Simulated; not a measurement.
# The cost of calculations on CH6CuN

CH6CuN has 9 atoms, and is taken here with a charge of −1 and with spin multiplicity 2. A run at the PBE0-D4/def2-TZVPD level (176 basis functions) needed 4.5 s, on 4 threads of an Arm Neoverse V2, building on an earlier run. Every run below took under ten seconds.

Neighbour distances: Cu–N 1.98 Å, Cu–C 1.90 Å, N–H 1.02 Å, C–H 1.10 Å. Single points, run with an electronic-structure code. Settings: def2-TZVPD (176 functions); unrestricted; no search from other starts; started from an earlier run. Hardware for each run: 4 threads of an Arm Neoverse V2.

| Method | Energy (hartree) | Wall time |
| --- | --- | --- |
| PBE-D4 | −1736.68048 | 3.2 s |
| r²SCAN-D4 | −1736.97188 | 6.5 s |
| PBE0-D4 | −1736.67893 | 4.5 s |

No ratio to PBE-D4 is drawn for r²SCAN-D4 or PBE0-D4, because of a start from an earlier run. The highest filled level lies above zero in at least one run, where the extra charge is then held only by the finite basis.

The PBE0-D4 run was launched with `dft run in.yaml --threads 4 --pin off --events-out ev --progress --plain --max-ram 3916MiB`.

Times are wall-clock times, each measured once on a host shared with other jobs, which makes it rough. The program was a development build of December 2026, and later builds may differ in speed. Results belong to these settings; their convergence is not shown here.
